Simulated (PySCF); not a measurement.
# Timings for C3H2FNSe: WP04 and PBE0

C3H2FNSe (SMILES Fc1c[se]cn1) has 8 atoms, and is taken here as neutral and with spin multiplicity 1. An NMR calculation at the PBE0/pcSseg-1 level (136 basis functions) took 12 s in PySCF, on 1 thread of an Arm Neoverse V1. Every run below took under a minute.

Neighbour distances include: C–Se 1.85 to 1.87 Å, C–F 1.32 Å, C–N 1.29 to 1.35 Å, C–C 1.37 Å. NMR calculations, computed with PySCF 2.14.0 (with in-house routines). Settings: density fitting. Hardware for each run: 1 thread of an Arm Neoverse V1.
- PBE0 (pcSseg-1, 136 functions; also field gradients): 12 s; mean C shielding 37.7 ppm, mean H shielding 23.57 ppm, HOMO–LUMO gap 5.88 eV
- WP04 (pcSseg-2, 271 functions): 36 s; mean C shielding 16.6 ppm, mean H shielding 23.86 ppm, HOMO–LUMO gap 4.86 eV

No cost ratio is given, since the runs differ in settings.

Each time is the wall time of a single run on a shared host, where other jobs can slow it. Results belong to these settings; their convergence is not shown here.
